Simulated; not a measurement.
# How long does HSE06 take for NiSi32C32?

The system is a supercell of composition NiSi32C32 with a charge of +1 per cell. A run at the HSE06 level (65 atoms, 1×1×1 shifted k mesh) needed 6.5 min, on 7 threads of an Arm Neoverse V2. Every run below took under ten minutes.

Starting cell: 65 atoms, edges of 8.714 Å, angles of 90°, 10.18 Å³ per atom. Relaxation of the atoms, run with an electronic-structure code. Further output: populations. Settings: plane waves to 420 eV with PAW; a 1×1×1 shifted k mesh; spin-polarised; symmetry off. PBEsol took 90 s on 7 threads of an Arm Neoverse V2. Result: gap 0.14 eV, net moment 1.00 μB.

Cell: 65 atoms, edges of 8.714 Å, angles of 90°, 10.18 Å³ per atom. Its atoms' positions may differ from those above. Single point with forces, populations and analysis of states, computed with an electronic-structure code. Settings: plane waves to 420 eV with PAW; a 1×1×1 shifted k mesh; spin-polarised; symmetry off. HSE06 took 6.5 min on 7 threads of an Arm Neoverse V2. Result: largest force 0.354 eV/Å.

At one k point in this cell, the results of HSE06 may be off.

The HSE06 run was launched with `dft run in.yaml --threads 7 --pin off --max-ram 13300MiB --runs-dir r --events-out ev --progress --plain`.

Each time is the wall time of a single run on a host shared with other jobs, which makes it rough. The program was a development build of December 2026, and later builds may differ in speed. With spin, its times can include a search for a lower state. Gaps lie between the cell's highest filled and lowest empty level on the k mesh. The 1×1×1 mesh is coarse, and a denser one would cost more. The results hold for the settings shown, and need not be converged.
